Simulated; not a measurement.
# Timings for CH3SSi: r²SCAN, CCSD(T) and more

CH3SSi (SMILES C[Si-]=S) has 6 atoms, and is taken here with a charge of −1 and with spin multiplicity 1. A run at the CCSD(T)/def2-SVPD level (95 basis functions) took 12 s, on 1 thread of an Intel Xeon at 2.5 GHz (Skylake/Cascade Lake). Every run below took under a minute.

Neighbour distances: Si–S 2.06 Å, Si–C 1.96 Å, C–H 1.10 to 1.11 Å. Single points, run with an electronic-structure code. Each run used 1 thread of an Intel Xeon at 2.5 GHz (Skylake/Cascade Lake).
- PBE0 (def2-TZVPD, 153 functions; also forces): 9.9 s; energy −727.37638 hartree, HOMO–LUMO gap 3.52 eV
- MP2 (def2-TZVPPD, 187 functions; 11 frozen orbitals): 9.6 s; energy −726.61913 hartree, correlation energy −0.47248 hartree
- CCSD(T) (def2-SVPD, 95 functions; 11 frozen orbitals): 12 s; energy −726.32113 hartree, correlation energy −0.44739 hartree

No ratio to PBE0/def2-TZVPD is drawn for MP2/def2-TZVPPD or CCSD(T)/def2-SVPD, since the runs differ in settings.

Another geometry was used too. Neighbour distances: Si–S 2.06 Å, Si–C 1.94 Å, C–H 1.09 to 1.10 Å. Single point, run with an electronic-structure code. Settings: def2-SVPD (95 functions); no search from other starts. r²SCAN-D4 took 3.9 s on 1 thread of an Intel Xeon at 2.5 GHz (Skylake/Cascade Lake). Result: energy −727.33595 hartree.

The CCSD(T)/def2-SVPD run was launched with `dft run input.yaml --threads 1 --pin off --max-ram 2610MiB --events-out events.jsonl --progress --plain --runs-dir runs`.

Each time is the wall time of a single run on a shared host, where other jobs can slow it. The program was a development build of December 2026, and later builds may differ in speed. Unless noted, its times include a search for a lower state from other starts. Results belong to these settings; their convergence is not shown here.
